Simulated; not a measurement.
How long does CCSD(T) take for C2H7ClNO2Ta?

C2H7ClNO2Ta has 14 atoms, and is taken here with a charge of +1 and with spin multiplicity 2. A run at the CCSD(T)/def2-TZVPP level (351 basis functions) needed 2.9 min, on one NVIDIA H100 GPU and 2 threads of an AMD EPYC 7R13 (Zen 3). Every run below took under five minutes.

Neighbour distances include: Ta–Cl 2.35 Å, Ta–O 1.89 to 1.91 Å, Ta–N 1.77 Å, C–O 1.39 Å. The geometry need not be a minimum. Single points, run with an electronic-structure code. Settings: unrestricted; core potential. Each run used one NVIDIA H100 GPU and 2 threads of an AMD EPYC 7R13 (Zen 3).

Method   Basis                       Energy (hartree)  Correlation energy (hartree)  Wall time  Notes
PBE      def2-TZVP (274 functions)   −802.39310        –                             6.5 s
r²SCAN   def2-TZVP (274 functions)   −802.72485        –                             8.0 s
B3LYP    def2-TZVP (274 functions)   −802.90779        –                             4.3 s
PBE0     def2-TZVP (274 functions)   −802.37825        –                             6.0 s
ωB97M-V  def2-TZVP (274 functions)   −802.63612        –                             10 s
B2PLYP   def2-TZVP (274 functions)   −802.33180        –                             8.0 s      14 frozen orbitals
MP2      def2-QZVPP (646 functions)  −801.40636        −1.44742                      17 s       14 frozen orbitals
CCSD(T)  def2-TZVPP (351 functions)  −801.38336        −1.45163                      2.9 min    14 frozen orbitals

No ratio to PBE/def2-TZVP is drawn for the higher levels, because of different settings or searches for a lower state.

The CCSD(T)/def2-TZVPP run was launched with:
    dft run in.yaml --threads 2 --pin off --events-out ev --progress --plain --max-ram 34560MiB --backend cuda --devices 0, --max-vram 37GiB

Times are wall-clock times, each measured once on a host shared with other jobs, which makes it rough. Other jobs may have used the GPU too. The program was a development build of December 2026, and later builds may differ in speed. Unless noted, its times include a search for a lower state from other starts. Results belong to these settings; their convergence is not shown here.
